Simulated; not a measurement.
# Timings for Cu6As: PBE, RPA@PBE and more

Cu6As has 7 atoms, and is taken here with a charge of −1 and with spin multiplicity 1. A run at the RPA@PBE/def2-SVPD level (242 basis functions) finished in 68 s, on 4 threads of an Arm Neoverse N1, building on an earlier run.

Neighbour distances: Cu–As 2.41 to 2.61 Å, Cu–Cu 2.41 to 2.69 Å. Single points, computed with an electronic-structure code. Settings: no search from other starts. Each run used 4 threads of an Arm Neoverse N1.

| Method | Basis | Energy (hartree) | Correlation energy (hartree) | HOMO–LUMO gap (eV) | Wall time | Notes |
| --- | --- | --- | --- | --- | --- | --- |
| PBE-D4 | def2-SVPD (242 functions) | −12075.83551 | – | 0.75 | 16 s | started from an earlier run |
| r²SCAN-D4 | def2-SVP (218 functions) | −12077.50834 | – | 0.92 | 33 s | started from an earlier run; also forces |
| HF | 6-31G (189 functions) | −12065.70300 | – | 4.83 | 32 s |  |
| B3LYP-D4 | 6-31G (189 functions) | −12077.36077 | – | 1.60 | 27 s |  |
| PBE0-D4 | def2-SVPD (242 functions) | −12075.86302 | – | 1.95 | 40 s | started from an earlier run |
| ωB97M-V | def2-SVP (218 functions) | −12076.86663 | – | 4.76 | 1.9 min | started from an earlier run |
| MP2 | def2-SVPD (242 functions) | −12068.53036 | −2.29106 | – | 69 s | 63 frozen orbitals; started from an earlier run |
| RPA@PBE | def2-SVPD (242 functions) | −12068.90090 | −2.94002 | – | 68 s | 63 frozen orbitals; started from an earlier run |

With matching settings and hardware, B3LYP-D4/6-31G took about 0.86 times as long as HF/6-31G. A ratio under one can come from fewer iterations or a quieter host. No ratio to HF/6-31G is drawn for the other higher levels, since the runs differ in settings. The highest filled level lies above zero in at least one run, where the extra charge is then held only by the finite basis.

The RPA@PBE/def2-SVPD run was launched with `dft run in.yaml --threads 4 --pin off --events-out ev --progress --plain --max-ram 4787MiB`.

Times are wall-clock times, each measured once on a shared host, where other jobs can slow it. The times of the program are those of a development build of December 2026. Results belong to these settings; their convergence is not shown here.
